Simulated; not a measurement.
Timings for C6H24NiO6: PBE, RPA@PBE and more

C6H24NiO6 has 37 atoms, and is taken here with a charge of +2 and with spin multiplicity 1. A run at the RPA@PBE/def2-TZVP level (561 basis functions) needed 11 s, on one NVIDIA H100 GPU and 2 threads of an AMD EPYC 7R13 (Zen 3), building on an earlier run. Every run below took under a minute.

Neighbour distances: Ni–O 1.90 to 1.93 Å, C–O 1.44 to 1.47 Å, O–H 0.98 to 1.01 Å, C–H 1.10 to 1.11 Å. No bond of normal length joins C4H16NiO4, CH4O and CH4O, which come within 1.66 Å. Single points, run with an electronic-structure code. Settings: def2-TZVP (561 functions); no search from other starts; started from an earlier run. Hardware for each run: one NVIDIA H100 GPU and 2 threads of an AMD EPYC 7R13 (Zen 3).

Method        Energy (hartree)  Correlation energy (hartree)  HOMO–LUMO gap (eV)  Wall time  Notes
PBE-D4        −2201.45897       –                             0.52                3.0 s      density fitting
r²SCAN-D4     −2202.11505       –                             0.98                3.3 s      density fitting
HF            −2196.94917       –                             15.09               1.8 s      density fitting
CAM-B3LYP-D4  −2202.32915       –                             7.30                3.0 s      density fitting
PBE0-D4       −2201.48278       –                             4.60                2.4 s      density fitting
B2PLYP        −2201.71245       –                             –                   3.6 s      17 frozen orbitals; density fitting
MP2           −2200.03070       −3.08129                      –                   7.5 s      17 frozen orbitals
RPA@PBE       −2201.57918       −4.91198                      –                   11 s       17 frozen orbitals

No ratio to PBE-D4 is drawn for the higher levels, because of different settings or a start from an earlier run.

The RPA@PBE run was launched with:
    dft run in.yaml --threads 2 --pin off --events-out ev --progress --plain --max-ram 31744MiB --backend cuda --devices 0, --max-vram 18GiB

Times are wall-clock times, each measured once on a host shared with other jobs, which makes it rough. Other jobs may have used the GPU too. The program was a development build of December 2026, and later builds may differ in speed. The results hold for the settings shown, and need not be converged.
